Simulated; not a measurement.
# How long does HSE06 take for NiSi127C128?

The system is a supercell of composition NiSi127C128. A run at the HSE06 level (256 atoms, 1×1×1 shifted k mesh) finished in 3.5 min, on one NVIDIA GB200 GPU and 8 threads of an Arm Neoverse V2. Every run below took under five minutes.

Cell: 256 atoms, edges of 12.312, 10.663 and 20.152 Å, angles of 90°, 10.33 Å³ per atom. Single point with forces, populations and analysis of states, run with an electronic-structure code. Settings: plane waves to 420 eV with PAW; a 1×1×1 shifted k mesh; no spin polarisation; symmetry off. HSE06 took 3.5 min on one NVIDIA GB200 GPU and 8 threads of an Arm Neoverse V2. Result: gap 1.26 eV, largest force 0.155 eV/Å.

Starting cell: 256 atoms, edges of 12.312, 10.663 and 20.152 Å, angles of 90°, 10.33 Å³ per atom. Its atoms' positions may differ from those above. Relaxation of the atoms, run with an electronic-structure code. Further output: populations. Settings: plane waves to 420 eV with PAW; a 1×1×1 shifted k mesh; no spin polarisation; symmetry off. PBEsol took 19 s on one NVIDIA GB200 GPU and 8 threads of an Arm Neoverse V2. Result: gap 0.11 eV.

The HSE06 run was launched with `dft run in.yaml --threads 8 --pin off --max-ram 118750MiB --runs-dir r --events-out ev --progress --plain --backend cuda --devices 0, --max-vram 170GiB`.

Times are wall-clock times, each measured once on a shared host, where other jobs can slow it. Other jobs may have used the GPU too. The times of the program are those of a development build of December 2026. Gaps lie between the cell's highest filled and lowest empty level on the k mesh. Results belong to these settings; their convergence is not shown here.
